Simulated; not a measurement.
# How long does r²SCAN take for WCu2?

The system is a crystal of composition WCu2. A run at the r²SCAN level (6 atoms, 12×12×4 k mesh) took 51 s, on 1 thread of an Intel Xeon Platinum 8488C (Sapphire Rapids).

Cell: 6 atoms, space group Cmme, edges of 2.649, 2.649 and 11.924 Å, angles of 90°, 90° and 102.5°, 13.61 Å³ per atom. Single points with forces and stress, computed with an electronic-structure code. Settings: a 12×12×4 k mesh; no spin polarisation. Each run used 1 thread of an Intel Xeon Platinum 8488C (Sapphire Rapids).

| Method | Basis | Gap (eV) | Pressure (GPa) | Largest force (eV/Å) | Wall time | Notes |
| --- | --- | --- | --- | --- | --- | --- |
| PBE | PAW, 420 eV | none | 0.0 | 0.000 | 2.2 min | also bands on a path, DOS, Bader charges, populations and fields on a grid |
| r²SCAN | PAW, 500 eV | none | −5.5 | 0.044 | 51 s |  |

No cost ratio is given, since the runs differ in settings.

The r²SCAN run was launched with `dft run input.yaml --threads 1 --pin off --max-ram 2560MiB --backend cpu --events-out ev --progress --plain --runs-dir out`.

Each time is the wall time of a single run on a shared host, where other jobs can slow it. The program was a development build of December 2026, and later builds may differ in speed. The results hold for the settings shown, and need not be converged.
